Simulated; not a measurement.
# The cost of calculations on C2H5BrGe

C2H5BrGe (SMILES Br[CH]1[CH2][GeH2]1) has 9 atoms, and is taken here as neutral and with spin multiplicity 1. A run at the CCSD(T)/def2-TZVPP level (228 basis functions) finished in 1.7 min, on 4 threads of an Intel Xeon at 2.8 GHz. Every run below took under five minutes.

Neighbour distances include: C–Br 1.92 Å, Ge–C 1.94 to 1.95 Å, C–C 1.52 Å, Ge–H 1.52 Å. Single points, run with an electronic-structure code. Each run used 4 threads of an Intel Xeon at 2.8 GHz.

| Method | Basis | Energy (hartree) | Correlation energy (hartree) | HOMO–LUMO gap (eV) | Dipole (D) | Wall time | Notes |
| --- | --- | --- | --- | --- | --- | --- | --- |
| LDA | def2-TZVPP (228 functions) | −4722.89301 | – | 4.24 | – | 1.2 s |  |
| revPBE-D4 | def2-TZVPP (228 functions) | −4729.97282 | – | 4.31 | – | 1.6 s |  |
| B97M-V | def2-TZVPP (228 functions) | −4729.50798 | – | 4.74 | – | 7.0 s |  |
| r²SCAN-D4 | def2-TZVPP (228 functions) | −4730.28383 | – | 4.70 | 2.08 | 3.6 s | also forces |
| HSE06-D4 | def2-TZVPP (228 functions) | −4729.70447 | – | 5.48 | – | 2.9 s |  |
| LC-ωPBE | def2-TZVPP (228 functions) | −4729.67489 | – | 11.02 | – | 2.4 s |  |
| PBE0-D4 | def2-TZVPP (228 functions) | −4729.70481 | – | 6.25 | – | 2.6 s |  |
| B2PLYP | def2-TZVPP (228 functions) | −4729.52549 | – | – | – | 4.8 s | 20 frozen orbitals |
| MP2 | def2-QZVPP (442 functions) | −4727.97014 | −1.48213 | – | – | 20 s | 20 frozen orbitals |
| RPA@PBE | def2-TZVPP (228 functions) | −4727.70982 | −1.37797 | – | – | 4.3 s | 20 frozen orbitals |
| CCSD(T) | def2-TZVPP (228 functions) | −4727.33297 | −0.93990 | – | – | 1.7 min | 20 frozen orbitals |

With matching settings and hardware, B2PLYP/def2-TZVPP took about 4.0 times as long as LDA/def2-TZVPP, RPA@PBE/def2-TZVPP about 3.5 times and CCSD(T)/def2-TZVPP about 85 times. No ratio to LDA/def2-TZVPP is drawn for r²SCAN-D4/def2-TZVPP or MP2/def2-QZVPP, since the runs differ in settings.

The CCSD(T)/def2-TZVPP run was launched with `dft run in.yaml --threads 4 --pin off --events-out ev --progress --plain --max-ram 10444MiB`.

Each time is the wall time of a single run on a host shared with other jobs, which makes it rough. The times of the program are those of a development build of December 2026. Unless noted, its times include a search for a lower state from other starts. Results belong to these settings; their convergence is not shown here.
